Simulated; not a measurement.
# GeSi2H3OF at 2 levels of theory: results, times and hardware

GeSi2H3OF (SMILES F[SiH3].[O]1[Si]#[Ge]1) has 8 atoms, and is taken here as neutral and with spin multiplicity 1. A run at the r²SCAN-D4/def2-SVP level (111 basis functions) finished in 2.5 s, on 2 threads of an Arm Neoverse V1. Every run below took under ten seconds.

Neighbour distances include: Ge–Si 2.35 Å, Ge–O 1.87 Å, Si–F 1.63 Å, Si–O 1.66 Å. No bond of normal length joins SiH3F and GeSiO, which come within 2.79 Å. Single points, computed with an electronic-structure code. Each one ran with 2 threads of an Arm Neoverse V1.

| Method | Basis | Energy (hartree) | Wall time | Notes |
| --- | --- | --- | --- | --- |
| r²SCAN-D4 | def2-SVP (111 functions) | −2832.15209 | 2.5 s | no search from other starts |
| HF | STO-3G (49 functions) | −2796.50435 | 0.32 s |  |

No cost ratio is given, since the runs differ in settings.

The r²SCAN-D4/def2-SVP run was launched with `dft run input.yaml --threads 2 --pin off --max-ram 4350MiB --events-out events.jsonl --progress --plain --runs-dir runs`.

Times are wall-clock times, each measured once on a shared host, where other jobs can slow it. The program was a development build of December 2026, and later builds may differ in speed. Unless noted, its times include a search for a lower state from other starts. Results belong to these settings; their convergence is not shown here.
